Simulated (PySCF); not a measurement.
# C4H9BS at 2 levels of theory: results, times and hardware

C4H9BS (SMILES C#C[BH2-][S+](C)C) has 15 atoms, and is taken here as neutral and with spin multiplicity 1. A TDDFT calculation at the PBE0/def2-SVPD level (199 basis functions) took 30 s in PySCF, on 1 thread of an Intel Xeon at 2.8 GHz. Every run below took under a minute.

Neighbour distances include: C–S 1.82 Å, B–S 2.01 Å, C–C 1.20 Å, B–C 1.54 Å. TDDFT calculations with polarisability, run with PySCF 2.14.0 (with in-house routines). Settings: density fitting.
- BP86 (aug-pcSseg-1, 244 functions; 6 singlets): 40 s on 1 thread of an Arm Neoverse V2; lowest singlet excitation 5.09 eV, HOMO–LUMO gap 5.06 eV
- PBE0 (def2-SVPD, 199 functions; 6 singlets and 2 triplets; also fields on a grid): 30 s on 1 thread of an Intel Xeon at 2.8 GHz; lowest singlet excitation 5.79 eV, HOMO–LUMO gap 7.21 eV

No cost ratio is given, since the runs differ in hardware and settings.

Each time is the wall time of a single run on a shared host, where other jobs can slow it. The results hold for the settings shown, and need not be converged.
